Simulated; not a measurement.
# C8H4O at 2 levels of theory: results, times and hardware

C8H4O (SMILES C#CC#CC1=COC1=C) has 13 atoms, and is taken here as neutral and with spin multiplicity 1. A run at the r²SCAN-D4/def2-SVP level (146 basis functions) finished in 2.2 s, on 4 threads of an Arm Neoverse V1.

Neighbour distances: C–O 1.39 to 1.41 Å, C–C 1.21 to 1.48 Å, C–H 1.05 to 1.08 Å. Single points, computed with an electronic-structure code. Each one ran with 4 threads of an Arm Neoverse V1.

| Method | Basis | Energy (hartree) | Wall time | Notes |
| --- | --- | --- | --- | --- |
| r²SCAN-D4 | def2-SVP (146 functions) | −381.75843 | 2.2 s | no search from other starts |
| HF | STO-3G (49 functions) | −375.12845 | 0.22 s |  |

No cost ratio is given, since the runs differ in settings.

The r²SCAN-D4/def2-SVP run was launched with `dft run input.yaml --threads 4 --pin off --max-ram 7830MiB --events-out events.jsonl --progress --plain --runs-dir runs`.

Each time is the wall time of a single run on a host shared with other jobs, which makes it rough. The times of the program are those of a development build of December 2026. Unless noted, its times include a search for a lower state from other starts. The results hold for the settings shown, and need not be converged.
